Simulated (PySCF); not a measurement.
# The cost of calculations on CEuO3

CEuO3 has 5 atoms, and is taken here with a charge of +1 and with spin multiplicity 1. A run at the ωB97X level (89 basis functions) took 4.7 s in PySCF, on 2 threads of an Arm Neoverse V1, building on an earlier run.

Neighbour distances: Eu–O 2.04 Å, Eu–C 2.55 Å, C–O 1.17 to 1.38 Å. Single points with forces, run with PySCF 2.14.0. Settings: Eu lcecp-1-SVP with ECP52, O def2-SVP, C def2-SVP (89 functions); density fitting; 6 f electrons in the core, outside the multiplicity; started from an earlier run. Hardware for each run: 2 threads of an Arm Neoverse V1.
- revPBE: 4.4 s; energy −298.69938 hartree, HOMO–LUMO gap 2.17 eV
- ωB97X: 4.7 s; energy −298.65222 hartree, HOMO–LUMO gap 8.86 eV

No ratio is drawn from the two times, because of a start from an earlier run.

The ωB97X run was launched with `OMP_NUM_THREADS=2 python run.py`.

Times are wall-clock times, each measured once on a shared host, where other jobs can slow it. Results belong to these settings; their convergence is not shown here.
